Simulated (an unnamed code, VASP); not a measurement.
# What r²SCAN cost for LuTlTe3

The system is a crystal of composition LuTlTe3. A relaxation of cell and atoms at the r²SCAN+rVV10 level (10 atoms, 4×4×4 k mesh) took 76 s in the unnamed code, on 4 threads of an Arm Neoverse V2.

Starting cell: 10 atoms, space group Pm-3m, edges of 7.871 Å, angles of 60°, 34.49 Å³ per atom. Relaxation of cell and atoms, computed with the unnamed code. Further output: fields on a grid. Settings: plane waves to 500 eV with PAW; a 4×4×4 k mesh; no spin polarisation. r²SCAN+rVV10 took 76 s on 4 threads of an Arm Neoverse V2. Result: relaxed volume 35.06 Å³/atom, no gap.

The cell is the same as at the start above. Single point, computed with VASP 6.6.1. Settings: plane waves to 600 eV with PAW (Lu, Te, Tl_d); a 4×4×4 k mesh; no spin polarisation. PBEsol result: no gap, pressure 0.0 GPa.

The r²SCAN+rVV10 run was launched with `dft run input.yaml --threads 4 --pin off --max-ram 4608MiB --backend cpu --events-out ev --progress --plain --runs-dir out`.

Times are wall-clock times, each measured once on a host shared with other jobs, which makes it rough. The unnamed code was a development build of December 2026, and later builds may differ in speed. The results hold for the settings shown, and need not be converged.
